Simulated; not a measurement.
# The cost of calculations on K2HOF

K2HOF (SMILES [F][K].[OH][K]) has 5 atoms, and is taken here as neutral and with spin multiplicity 1. A run at the PBE0-D3(BJ)-ATM/def2-TZVPD level (161 basis functions) needed 6.6 s, on 1 thread of an Intel Xeon at 2.7 GHz.

Neighbour distances: K–F 2.19 Å, K–O 2.21 Å, O–H 0.95 Å. No bond of normal length joins KF and KHO, which come within 3.59 Å. Single points, computed with an electronic-structure code. Settings: def2-TZVPD (161 functions). Hardware for each run: 1 thread of an Intel Xeon at 2.7 GHz.

| Method | Energy (hartree) | Wall time |
| --- | --- | --- |
| PBE-D3(BJ) | −1375.07510 | 4.8 s |
| SVWN5 | −1371.05137 | 3.3 s |
| B97M-V | −1375.31010 | 18 s |
| PBE0-D3(BJ)-ATM | −1375.16161 | 6.6 s |
| r²SCAN50-D3(BJ) | −1375.47787 | 11 s |
| ωB97M-V | −1375.58339 | 21 s |

With matching settings and hardware, ωB97M-V took about 4.4 times as long as PBE-D3(BJ). No ratio to PBE-D3(BJ) is drawn for B97M-V, since the runs differ in settings.

The PBE0-D3(BJ)-ATM run was launched with `dft run molecule.yaml --threads 1 --pin off --max-ram 2610MiB --events-out events.jsonl --progress --plain --runs-dir runs`.

Each time is the wall time of a single run on a shared host, where other jobs can slow it. The times of the program are those of a development build of December 2026. Unless noted, its times include a search for a lower state from other starts. Results belong to these settings; their convergence is not shown here.
